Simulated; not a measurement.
# CClSi2 at 4 levels of theory: results, times and hardware

CClSi2 (SMILES [Si]=C=[Si]Cl) has 4 atoms, and is taken here as neutral and with spin multiplicity 2. A run at the CCSD(T)/def2-SVP level (68 basis functions) finished in 12 s, on 1 thread of an Arm Neoverse V1.

Neighbour distances: Si–Cl 2.07 Å, Si–C 1.69 to 1.71 Å. Single points, computed with an electronic-structure code. Settings: unrestricted. Each one ran with 1 thread of an Arm Neoverse V1.
- PBE0 (def2-TZVPD, 169 functions; also forces): 17 s; energy −1076.79854 hartree, dipole 0.96 D
- MP2 (def2-TZVPP, 157 functions; 16 frozen orbitals): 32 s; energy −1075.70342 hartree, correlation energy −0.52093 hartree
- CCSD(T) (def2-SVP, 68 functions; 16 frozen orbitals): 12 s; energy −1075.23417 hartree, correlation energy −0.45760 hartree

No ratio to PBE0/def2-TZVPD is drawn for MP2/def2-TZVPP or CCSD(T)/def2-SVP, since the runs differ in settings.

Another geometry was used too. Neighbour distances: Si–Cl 2.08 Å, Si–C 1.75 to 1.76 Å. Single point, computed with an electronic-structure code. Settings: def2-SVP (68 functions); unrestricted; no search from other starts. r²SCAN-D4 took 3.9 s on 1 thread of an Arm Neoverse V1. Result: energy −1076.73502 hartree.

The CCSD(T)/def2-SVP run was launched with `dft run input.yaml --threads 1 --pin off --max-ram 2610MiB --events-out events.jsonl --progress --plain --runs-dir runs`.

Times are wall-clock times, each measured once on a shared host, where other jobs can slow it. The times of the program are those of a development build of December 2026. Unless noted, its times include a search for a lower state from other starts. Results belong to these settings; their convergence is not shown here.
